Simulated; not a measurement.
# How long does CCSD(T) take for CH3AlB?

CH3AlB has 6 atoms, and is taken here as neutral and with spin multiplicity 2. A run at the CCSD(T)/def2-TZVPP level (146 basis functions) took 36 s, on 2 threads of an Arm Neoverse V2.

Neighbour distances: Al–B 2.03 Å, B–C 1.39 Å, Al–H 1.59 Å, C–H 1.09 Å. Single points, computed with an electronic-structure code. Settings: def2-TZVPP (146 functions); unrestricted. Hardware for each run: 2 threads of an Arm Neoverse V2.
- PBE-D4: 2.3 s; energy −306.87007 hartree
- r²SCAN-D4: 6.0 s; energy −307.03179 hartree
- B3LYP-D4: 2.7 s; energy −307.13913 hartree
- PBE0-D4: 3.1 s; energy −306.90024 hartree
- ωB97M-V: 9.0 s; energy −307.04136 hartree
- CCSD(T) (7 frozen orbitals): 36 s; energy −306.49816 hartree, correlation energy −0.35526 hartree

No ratio to PBE-D4 is drawn for the higher levels, because of different settings or searches for a lower state. ⟨S²⟩ of the unrestricted determinant reaches 0.94, against 0.75 for a pure spin state. The T1 diagnostic reaches 0.045, so coupled cluster is less dependable here than usual.

The CCSD(T) run was launched with `dft run in.yaml --threads 2 --pin off --events-out ev --progress --plain --max-ram 4352MiB`.

Each time is the wall time of a single run on a host shared with other jobs, which makes it rough. The times of the program are those of a development build of December 2026. Unless noted, its times include a search for a lower state from other starts. The results hold for the settings shown, and need not be converged.
